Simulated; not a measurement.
# Ga63As65: results and run times by method

The system is a supercell of composition Ga63As65 with a charge of +2 per cell. A run at the HSE06 level (128 atoms, 1×1×1 shifted k mesh) took 4.3 min, on one NVIDIA GB200 GPU and 8 threads of an Arm Neoverse V2. Every run below took under five minutes.

Cell: 128 atoms, edges of 16.009 Å, angles of 60°, 22.67 Å³ per atom. Single point with forces, populations and analysis of states, run with an electronic-structure code. Settings: plane waves to 420 eV with PAW; a 1×1×1 shifted k mesh; no spin polarisation; symmetry off. HSE06 took 4.3 min on one NVIDIA GB200 GPU and 8 threads of an Arm Neoverse V2. Result: largest force 0.183 eV/Å.

At one k point in this cell, the results of HSE06 may be off.

Starting cell: 128 atoms, edges of 16.009 Å, angles of 60°, 22.67 Å³ per atom. Its atoms' positions may differ from those above. Relaxation of the atoms, run with an electronic-structure code. Further output: populations. Settings: plane waves to 420 eV with PAW; a 1×1×1 shifted k mesh; no spin polarisation; symmetry off. PBEsol took 14 s on one NVIDIA GB200 GPU and 8 threads of an Arm Neoverse V2. Result: gap 0.21 eV.

The HSE06 run was launched with `dft run in.yaml --threads 8 --pin off --max-ram 118750MiB --runs-dir r --events-out ev --progress --plain --backend cuda --devices 0, --max-vram 170GiB`.

Each time is the wall time of a single run on a host shared with other jobs, which makes it rough. Other jobs may have used the GPU too. The times of the program are those of a development build of December 2026. Gaps lie between the cell's highest filled and lowest empty level on the k mesh. Results belong to these settings; their convergence is not shown here.
